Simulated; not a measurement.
C2H6AlO2: results and run times by method

C2H6AlO2 (SMILES C[O][Al][O]C) has 11 atoms, and is taken here as neutral and with spin multiplicity 2. A run at the CCSD(T)/def2-TZVPP level (250 basis functions) took 18 s, on one NVIDIA H100 GPU and 2 threads of an AMD EPYC 7R13 (Zen 3). Every run below took under a minute.

Neighbour distances: Al–O 1.68 Å, C–O 1.40 Å, C–H 1.10 Å. Single points, run with an electronic-structure code. Settings: unrestricted.

Method      Basis                       Energy (hartree)  Correlation energy (hartree)  Dipole (D)  Wall time  Hardware                                            Notes
BLYP-D4     def2-TZVPP (250 functions)  −472.79804        –                             –           4.5 s      2 threads, AMD EPYC 7R13 (Zen 3)
revPBE-D4   def2-TZVPP (250 functions)  −472.73482        –                             –           4.8 s      2 threads, AMD EPYC 7R13 (Zen 3)
B97M-V      def2-TZVPP (250 functions)  −472.73225        –                             –           15 s       2 threads, AMD EPYC 7R13 (Zen 3)
r²SCAN-D4   def2-TZVPP (250 functions)  −472.69576        –                             1.40        9.5 s      2 threads, AMD EPYC 7R13 (Zen 3)                    also forces
HSE06-D4    def2-TZVPP (250 functions)  −472.45564        –                             –           9.0 s      2 threads, AMD EPYC 7R13 (Zen 3)
PBE0-D4     def2-TZVPP (250 functions)  −472.47379        –                             –           8.5 s      2 threads, AMD EPYC 7R13 (Zen 3)
r²SCAN0-D4  def2-TZVPP (250 functions)  −472.66106        –                             –           12 s       2 threads, AMD EPYC 7R13 (Zen 3)
B2PLYP      def2-TZVPP (250 functions)  −472.55705        –                             –           11 s       2 threads, AMD EPYC 7R13 (Zen 3)                    9 frozen orbitals
MP2         def2-QZVPP (478 functions)  −471.99445        −0.94076                      –           6.0 s      1 × NVIDIA H100 + 2 threads, AMD EPYC 7R13 (Zen 3)  9 frozen orbitals
RPA@PBE     def2-TZVPP (250 functions)  −472.39687        −1.42224                      –           11 s       2 threads, AMD EPYC 7R13 (Zen 3)                    9 frozen orbitals
CCSD(T)     def2-TZVPP (250 functions)  −471.97450        −0.93976                      –           18 s       1 × NVIDIA H100 + 2 threads, AMD EPYC 7R13 (Zen 3)  9 frozen orbitals

No ratio to BLYP-D4/def2-TZVPP is drawn for the higher levels, because of different hardware or settings or searches for a lower state.

The CCSD(T)/def2-TZVPP run was launched with:
    dft run in.yaml --threads 2 --pin off --events-out ev --progress --plain --max-ram 32768MiB --backend cuda --devices 0, --max-vram 18GiB

Times are wall-clock times, each measured once on a shared host, where other jobs can slow it. Other jobs may have used the GPU too. The program was a development build of December 2026, and later builds may differ in speed. Unless noted, its times include a search for a lower state from other starts. The results hold for the settings shown, and need not be converged.
